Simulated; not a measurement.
# What HF and r²SCAN cost for Si2H2F2

Si2H2F2 (SMILES F[SiH](F)[SiH]) has 6 atoms, and is taken here as neutral and with spin multiplicity 3, which need not be its ground state. A run at the r²SCAN-D4/def2-SVP level (74 basis functions) took 6.0 s, on 1 thread of an AMD EPYC 7R43 (Zen 3).

Neighbour distances: Si–Si 2.25 Å, Si–F 1.61 Å, Si–H 1.46 to 1.47 Å. Single points, run with an electronic-structure code. Settings: unrestricted. Each one ran with 1 thread of an AMD EPYC 7R43 (Zen 3).
- r²SCAN-D4 (def2-SVP, 74 functions; no search from other starts): 6.0 s; energy −779.41788 hartree
- HF (STO-3G, 30 functions): 0.35 s; energy −768.38850 hartree

No cost ratio is given, since the runs differ in settings.

The r²SCAN-D4/def2-SVP run was launched with `dft run input.yaml --threads 1 --pin off --max-ram 2610MiB --events-out events.jsonl --progress --plain --runs-dir runs`.

Each time is the wall time of a single run on a host shared with other jobs, which makes it rough. The program was a development build of December 2026, and later builds may differ in speed. Unless noted, its times include a search for a lower state from other starts. The results hold for the settings shown, and need not be converged.
